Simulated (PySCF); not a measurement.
# C4H10O3Si: results and run times by method

C4H10O3Si (SMILES COC[SiH2]OC(C)=O) has 18 atoms, and is taken here as neutral and with spin multiplicity 1. An NMR calculation at the PBE0/pcSseg-1 level (193 basis functions) took 39 s in PySCF, on 1 thread of an Arm Neoverse V2.

Neighbour distances include: Si–O 1.72 Å, Si–C 1.88 Å, C–O 1.21 to 1.40 Å, C–C 1.50 Å. NMR calculations, computed with PySCF 2.14.0 (with in-house routines). Settings: pcSseg-1 (193 functions); density fitting. Each run used 1 thread of an Arm Neoverse V2.

| Method | Mean C shielding (ppm) | Mean H shielding (ppm) | HOMO–LUMO gap (eV) | Wall time | Notes |
| --- | --- | --- | --- | --- | --- |
| KT3 | 104.7 | 28.15 | 5.32 | 36 s |  |
| PBE0 | 102.9 | 28.09 | 7.80 | 39 s | also field gradients and fields on a grid |

No ratio is drawn from the two times, since the runs differ in settings.

Each time is the wall time of a single run on a shared host, where other jobs can slow it. The results hold for the settings shown, and need not be converged.
